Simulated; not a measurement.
Si2O3 at 3 levels of theory: results, times and hardware

Si2O3 has 5 atoms, and is taken here with a charge of −1 and with spin multiplicity 2. A run at the PBE0-D4/def2-TZVPD level (206 basis functions) needed 13 s, on 4 threads of an Arm Neoverse V1. Every run below took under a minute.

Neighbour distances: Si–O 1.55 to 1.87 Å. Single points, run with an electronic-structure code. Settings: def2-TZVPD (206 functions); unrestricted; no search from other starts. Each run used 4 threads of an Arm Neoverse V1.

Method     Energy (hartree)  Wall time  Notes
PBE-D4     −804.40662        7.0 s      started from an earlier run
r²SCAN-D4  −804.75987        17 s       started from an earlier run
PBE0-D4    −804.43303        13 s

No ratio to PBE-D4 is drawn for r²SCAN-D4 or PBE0-D4, because of different settings or a start from an earlier run. The highest filled level lies above zero in at least one run, where the extra charge is then held only by the finite basis.

The PBE0-D4 run was launched with:
    dft run in.yaml --threads 4 --pin off --events-out ev --progress --plain --max-ram 4787MiB

Each time is the wall time of a single run on a shared host, where other jobs can slow it. The times of the program are those of a development build of December 2026. Results belong to these settings; their convergence is not shown here.
